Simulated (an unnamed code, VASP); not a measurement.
# How long does r²SCAN take for NaYCl4?

The system is a periodic cell of composition NaYCl4. A relaxation of cell and atoms at the r²SCAN+rVV10 level (6 atoms, 6×6×6 k mesh) finished in 6.6 min in the unnamed code, on 2 threads of an Arm Neoverse V1.

Starting cell: 6 atoms, edges of 6.076 Å, angles of 106.2°, 111.4° and 110.9°, 28.70 Å³ per atom. Relaxation of cell and atoms, computed with the unnamed code. Settings: plane waves to 500 eV with PAW; a 6×6×6 k mesh; no spin polarisation. r²SCAN+rVV10 took 6.6 min on 2 threads of an Arm Neoverse V1. Result: relaxed volume 25.40 Å³/atom, gap 4.61 eV.

The cell is the same as at the start above. Single point with forces and stress, computed with VASP 6.6.1. Settings: plane waves to 500 eV with PAW (Cl, Na_pv, Y_sv); a 6×6×6 k mesh; no spin polarisation; PBEsol. Result: gap 4.59 eV, pressure −0.1 GPa, largest force 0.007 eV/Å.

The r²SCAN+rVV10 run was launched with `dft run input.yaml --threads 2 --pin off --max-ram 2211MiB --backend cpu --events-out ev --progress --plain --runs-dir out`.

Each time is the wall time of a single run on a shared host, where other jobs can slow it. The unnamed code was a development build of December 2026, and later builds may differ in speed. Gaps are read on the k mesh, which can miss the band edges. Results belong to these settings; their convergence is not shown here.
